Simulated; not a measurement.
# What PBE and HSE06 cost for Mo24NHS47

The system is a supercell of composition Mo24NHS47 with a charge of +1 per cell. A run at the HSE06 level (73 atoms, 1×1×1 shifted k mesh) took 59 s, on one NVIDIA H100 GPU and 4 threads of an AMD EPYC 7R13 (Zen 3), building on an earlier run. Every run below took under five minutes.

Cell: 73 atoms, edges of 10.816, 10.816 and 12.083 Å, angles of 90°, 90° and 120°, 16.77 Å³ per atom. Single points with forces, computed with an electronic-structure code. Settings: spin-polarised; total moment held. Each one ran with one NVIDIA H100 GPU and 4 threads of an AMD EPYC 7R13 (Zen 3).

| Method | Basis | k mesh | Gap (eV) | Largest force (eV/Å) | Net moment (μB) | Wall time | Notes |
| --- | --- | --- | --- | --- | --- | --- | --- |
| PBE | PAW (an earlier set), 420 eV | 2×2×2 shifted | none | 0.070 | 1.00 | 23 s | started from an earlier run; also populations, field gradients and analysis of states |
| r²SCAN | PAW (an earlier set), 500 eV | 1×1×1 shifted | 0.06 | 0.286 | 1.00 | 12 s |  |
| HSE06 | PAW (an earlier set), 420 eV | 1×1×1 shifted | 0.27 | 0.579 | 1.00 | 59 s | started from an earlier run; also populations, field gradients and analysis of states |

No ratio to PBE is drawn for r²SCAN or HSE06, since the runs differ in settings. At one k point in this cell, the results of HSE06 may be off.

Times are wall-clock times, each measured once on a host shared with other jobs, which makes it rough. Other jobs may have used the GPU too. The program was a development build of December 2026, and later builds may differ in speed. With spin, its times can include a search for a lower state. Gaps lie between the cell's highest filled and lowest empty level on the k mesh. The results hold for the settings shown, and need not be converged.
